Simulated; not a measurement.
# ZrTaO4: results and run times by method

The system is a crystal of composition ZrTaO4. A run at the r²SCAN level (6 atoms, 6×6×10 k mesh) needed 21 s, on 1 thread of an Intel Xeon at 2.7 GHz. Every run below took under five minutes.

Cell: 6 atoms, space group Cmmm, edges of 4.921, 4.921 and 3.122 Å, angles of 90°, 90° and 90.8°, 12.60 Å³ per atom. Single points with forces and stress, computed with an electronic-structure code. Settings: a 6×6×10 k mesh; no spin polarisation. Each run used 1 thread of an Intel Xeon at 2.7 GHz.
- PBE (plane waves to 420 eV with PAW; also bands on a path, DOS, Bader charges and populations): 1.8 min; no gap, pressure 0.0 GPa, largest force 0.005 eV/Å
- r²SCAN (plane waves to 500 eV with PAW): 21 s; no gap, pressure −4.3 GPa, largest force 0.075 eV/Å

No ratio is drawn from the two times, since the runs differ in settings.

The r²SCAN run was launched with `dft run input.yaml --threads 1 --pin off --max-ram 2560MiB --backend cpu --events-out ev --progress --plain --runs-dir out`.

Times are wall-clock times, each measured once on a host shared with other jobs, which makes it rough. The program was a development build of December 2026, and later builds may differ in speed. Results belong to these settings; their convergence is not shown here.
